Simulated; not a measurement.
# CH4F2SiSn: results and run times by method

CH4F2SiSn has 9 atoms, and is taken here as neutral and with spin multiplicity 1. A run at the r²SCAN-D4/def2-SVP level (106 basis functions) took 1.4 s, on 2 threads of an Intel Xeon 6975P-C (Granite Rapids). Every run below took under ten seconds.

Neighbour distances include: Sn–Si 2.72 Å, Sn–F 2.08 Å, Si–F 1.64 Å, Si–C 1.91 Å. No bond of normal length joins CH3F2SiSn and H, which come within 2.15 Å. Single points, computed with an electronic-structure code. Each one ran with 2 threads of an Intel Xeon 6975P-C (Granite Rapids).

| Method | Basis | Energy (hartree) | HOMO–LUMO gap (eV) | Wall time | Notes |
| --- | --- | --- | --- | --- | --- |
| r²SCAN-D4 | def2-SVP (106 functions) | −743.69944 | 3.32 | 1.4 s | no search from other starts; core potential |
| HF | STO-3G (55 functions) | −6484.61299 | – | 0.42 s |  |

No ratio is drawn from the two times, since the runs differ in settings.

The r²SCAN-D4/def2-SVP run was launched with `dft run input.yaml --threads 2 --pin off --max-ram 4350MiB --events-out events.jsonl --progress --plain --runs-dir runs`.

Times are wall-clock times, each measured once on a shared host, where other jobs can slow it. The times of the program are those of a development build of December 2026. Unless noted, its times include a search for a lower state from other starts. The results hold for the settings shown, and need not be converged.
